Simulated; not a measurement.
# MnF6 at 10 levels of theory: results, times and hardware

MnF6 has 7 atoms, and is taken here with a charge of −2 and with spin multiplicity 4, which need not be its ground state. A run at the RPA@PBE/def2-TZVPD level (288 basis functions) finished in 13 s, on 4 threads of an Intel Xeon 6975P-C (Granite Rapids), building on an earlier run. Every run below took under a minute.

Neighbour distances: Mn–F 1.86 Å. Single points, computed with an electronic-structure code. Settings: unrestricted; no search from other starts. Each one ran with 4 threads of an Intel Xeon 6975P-C (Granite Rapids).

| Method | Basis | Energy (hartree) | Correlation energy (hartree) | Wall time | Notes |
| --- | --- | --- | --- | --- | --- |
| PBE-D4 | def2-TZVPD (288 functions) | −1749.79410 | – | 4.6 s | started from an earlier run |
| B97M-V | def2-TZVPD (288 functions) | −1750.07836 | – | 16 s | started from an earlier run |
| r²SCAN-D4 | def2-TZVPD (288 functions) | −1750.32292 | – | 8.5 s | started from an earlier run |
| HF | def2-TZVPD (288 functions) | −1746.74389 | – | 11 s | started from an earlier run |
| BHLYP-D4 | def2-TZVPD (288 functions) | −1750.25294 | – | 12 s | started from an earlier run |
| PBE0 | x2c-TZVPPall (250 functions) | −1757.82521 | – | 6.5 s | also forces |
| ωB97M-V | def2-TZVPD (288 functions) | −1750.31756 | – | 21 s | started from an earlier run |
| PBE0-DH | cc-pVDZ (127 functions) | −1749.38389 | – | 2.4 s | 11 frozen orbitals |
| MP2 | def2-TZVPD (288 functions) | −1748.79897 | −2.05507 | 11 s | 11 frozen orbitals; started from an earlier run |
| RPA@PBE | def2-TZVPD (288 functions) | −1749.64030 | −3.12071 | 13 s | 11 frozen orbitals; started from an earlier run |

No ratio to PBE-D4/def2-TZVPD is drawn for the higher levels, because of different settings or a start from an earlier run. The highest filled level lies above zero in at least one run, where the extra charge is then held only by the finite basis.

The RPA@PBE/def2-TZVPD run was launched with `dft run in.yaml --threads 4 --pin off --events-out ev --progress --plain --max-ram 8704MiB`.

Times are wall-clock times, each measured once on a host shared with other jobs, which makes it rough. The times of the program are those of a development build of December 2026. Results belong to these settings; their convergence is not shown here.
